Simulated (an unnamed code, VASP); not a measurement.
# The cost of calculations on CsAs

The system is a crystal of composition CsAs. A relaxation of cell and atoms at the r²SCAN level (2 atoms, 9×9×9 k mesh) needed 27 s in the unnamed code, on 2 threads of an Intel Xeon Platinum 8375C (Ice Lake), building on an earlier run.

Starting cell: 2 atoms, space group Pm-3m, edges of 3.999 Å, angles of 90°, 31.98 Å³ per atom. Relaxation of cell and atoms, run with the unnamed code. Further output: DOS, Bader charges, populations and fields on a grid. Settings: plane waves to 500 eV with PAW; a 9×9×9 k mesh; no spin polarisation; started from an earlier run. r²SCAN took 27 s on 2 threads of an Intel Xeon Platinum 8375C (Ice Lake). Result: relaxed volume 38.98 Å³/atom, no gap.

Starting cell: 2 atoms, space group Pm-3m, edges of 4.151 Å, angles of 90°, 35.75 Å³ per atom. Relaxation of cell and atoms, run with VASP 6.6.1. Settings: plane waves to 500 eV with PAW (As, Cs_sv); a 14×14×14 k mesh; no spin polarisation; PBE. Result: relaxed volume 39.77 Å³/atom, no gap.

The r²SCAN run was launched with `dft run input.yaml --threads 2 --pin off --max-ram 2560MiB --backend cpu --events-out ev --progress --plain --runs-dir out`.

Each time is the wall time of a single run on a host shared with other jobs, which makes it rough. The times of the unnamed code are those of a development build of December 2026. The results hold for the settings shown, and need not be converged.
